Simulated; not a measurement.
# Timings for CH3BeO: HF and r²SCAN

CH3BeO has 6 atoms, and is taken here as neutral and with spin multiplicity 2. A run at the r²SCAN-D4/def2-SVP level (52 basis functions) finished in 4.4 s, on 1 thread of an Intel Xeon at 2.5 GHz (Skylake/Cascade Lake). Every run below took under ten seconds.

Neighbour distances include: C–O 1.33 Å, Be–O 1.48 Å, Be–C 1.86 Å, C–H 1.08 Å. Single points, computed with an electronic-structure code. Settings: unrestricted. Each one ran with 1 thread of an Intel Xeon at 2.5 GHz (Skylake/Cascade Lake).

| Method | Basis | Energy (hartree) | Wall time | Notes |
| --- | --- | --- | --- | --- |
| r²SCAN-D4 | def2-SVP (52 functions) | −129.65778 | 4.4 s | no search from other starts |
| HF | STO-3G (18 functions) | −127.40973 | 1.1 s |  |

No cost ratio is given, since the runs differ in settings. A busy host probably lengthened the run of r²SCAN-D4/def2-SVP.

The r²SCAN-D4/def2-SVP run was launched with `dft run input.yaml --threads 1 --pin off --max-ram 2610MiB --events-out events.jsonl --progress --plain --runs-dir runs`.

Each time is the wall time of a single run on a shared host, where other jobs can slow it. The times of the program are those of a development build of December 2026. Unless noted, its times include a search for a lower state from other starts. Results belong to these settings; their convergence is not shown here.
